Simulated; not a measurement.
# What HF and r²SCAN cost for C3H4BFN2

C3H4BFN2 (SMILES Bc1cc(F)[nH]n1) has 11 atoms, and is taken here as neutral and with spin multiplicity 1. A run at the r²SCAN-D4/def2-SVP level (118 basis functions) finished in 2.5 s, on 2 threads of an Intel Xeon Platinum 8259CL (Cascade Lake). Every run below took under ten seconds.

Neighbour distances include: C–F 1.33 Å, N–N 1.32 Å, C–N 1.33 to 1.35 Å, C–C 1.36 to 1.43 Å. Single points, run with an electronic-structure code. Each one ran with 2 threads of an Intel Xeon Platinum 8259CL (Cascade Lake).

| Method | Basis | Energy (hartree) | HOMO–LUMO gap (eV) | Wall time | Notes |
| --- | --- | --- | --- | --- | --- |
| r²SCAN-D4 | def2-SVP (118 functions) | −350.42111 | 4.11 | 2.5 s | no search from other starts |
| HF | STO-3G (39 functions) | −344.38513 | – | 0.32 s |  |

No ratio is drawn from the two times, since the runs differ in settings.

The r²SCAN-D4/def2-SVP run was launched with `dft run input.yaml --threads 2 --pin off --max-ram 5220MiB --events-out events.jsonl --progress --plain --runs-dir runs`.

Times are wall-clock times, each measured once on a host shared with other jobs, which makes it rough. The program was a development build of December 2026, and later builds may differ in speed. Unless noted, its times include a search for a lower state from other starts. Results belong to these settings; their convergence is not shown here.
